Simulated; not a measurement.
# What PBE and HSE06 cost for Zr31GeO64

The system is a supercell of composition Zr31GeO64. A run at the HSE06 level (96 atoms, 1×1×1 k mesh) took 4.0 min, on 8 threads of an Arm Neoverse V1, building on an earlier run.

Cell: 96 atoms, edges of 10.379, 10.483 and 10.758 Å, angles of 90°, 99.7° and 90°, 12.02 Å³ per atom. Single points with forces, run with an electronic-structure code. Settings: no spin polarisation. Each one ran with 8 threads of an Arm Neoverse V1.
- PBE (plane waves to 420 eV with PAW (an earlier set); 2×2×2 shifted mesh; started from an earlier run; also populations and analysis of states): 2.2 min; gap 3.57 eV, largest force 0.027 eV/Å
- r²SCAN (plane waves to 500 eV with PAW (an earlier set); 1×1×1 mesh): 26 s; gap 4.00 eV, largest force 0.373 eV/Å
- HSE06 (plane waves to 420 eV with PAW (an earlier set); 1×1×1 mesh; started from an earlier run; also populations and analysis of states): 4.0 min; gap 5.06 eV, largest force 0.349 eV/Å

No ratio to PBE is drawn for r²SCAN or HSE06, since the runs differ in settings.

The HSE06 run was launched with `dft run input.yaml --threads 8 --pin off --max-ram 19783MiB --backend cpu --events-out ev --progress --plain --runs-dir out`.

Times are wall-clock times, each measured once on a shared host, where other jobs can slow it. The program was a development build of December 2026, and later builds may differ in speed. Gaps lie between the cell's highest filled and lowest empty level on the k mesh. Results belong to these settings; their convergence is not shown here.
